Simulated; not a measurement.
C2H4LiO2 at 6 levels of theory: results, times and hardware

C2H4LiO2 (SMILES CC(=O)O.[Li+]) has 9 atoms, and is taken here with a charge of +1 and with spin multiplicity 1. A run at the CCSD(T)/def2-TZVPPD level (244 basis functions) took 90 s, on 4 threads of an Arm Neoverse V2. Every run below took under five minutes.

Neighbour distances: C–O 1.23 to 1.30 Å, C–C 1.48 Å, O–H 0.97 Å, C–H 1.09 Å. No bond of normal length joins Li and C2H4O2, which come within 3.47 Å. Single points, computed with an electronic-structure code. Settings: def2-TZVPPD (244 functions). Each run used 4 threads of an Arm Neoverse V2.

Method     Energy (hartree)  Correlation energy (hartree)  HOMO–LUMO gap (eV)  Wall time  Notes
PBE-D4     −236.21311        –                             –                   1.6 s
r²SCAN-D4  −236.37263        –                             –                   2.9 s
B3LYP-D4   −236.50793        –                             –                   2.0 s
PBE0-D4    −236.22207        –                             5.51                1.9 s
ωB97M-V    −236.40582        –                             –                   6.5 s
CCSD(T)    −236.05548        −0.88314                      –                   90 s       4 frozen orbitals

With matching settings and hardware, r²SCAN-D4 took about 1.8 times as long as PBE-D4, ωB97M-V about 4.1 times and CCSD(T) about 56 times.

The CCSD(T) run was launched with:
    dft run in.yaml --threads 4 --pin off --events-out ev --progress --plain --max-ram 9574MiB

Each time is the wall time of a single run on a shared host, where other jobs can slow it. The times of the program are those of a development build of December 2026. Unless noted, its times include a search for a lower state from other starts. Results belong to these settings; their convergence is not shown here.
